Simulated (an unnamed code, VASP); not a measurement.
# Y2CI2 at 2 levels of theory: results, times and hardware

The system is a crystal of composition Y2CI2. A relaxation of cell and atoms at the r²SCAN+rVV10 level (10 atoms, 6×6×6 k mesh) took 5.6 min in the unnamed code, on 2 threads of an AMD EPYC 7R13 (Zen 3).

Starting cell: 10 atoms, space group Ibam, edges of 7.632 Å, angles of 118.2°, 82.4° and 131.3°, 28.36 Å³ per atom. Relaxation of cell and atoms, run with the unnamed code. Settings: plane waves to 500 eV with PAW; a 6×6×6 k mesh; no spin polarisation. r²SCAN+rVV10 took 5.6 min on 2 threads of an AMD EPYC 7R13 (Zen 3). Result: relaxed volume 29.30 Å³/atom, gap 1.19 eV.

The cell is the same as at the start above. Single point with forces, stress and fields on a grid, computed with VASP 6.6.1. Settings: plane waves to 600 eV with PAW (C, I, Y_sv); a 4×4×4 k mesh; no spin polarisation; PBEsol with 1 MPI rank on an AMD EPYC (Zen 5). Result: gap 0.73 eV, pressure 0.0 GPa, largest force 0.008 eV/Å.

The r²SCAN+rVV10 run was launched with `dft run input.yaml --threads 2 --pin off --max-ram 29491MiB --backend cpu --events-out ev --progress --plain --runs-dir out`.

Each time is the wall time of a single run on a shared host, where other jobs can slow it. The unnamed code was a development build of December 2026, and later builds may differ in speed. Gaps are read on the k mesh, which can miss the band edges. The results hold for the settings shown, and need not be converged.
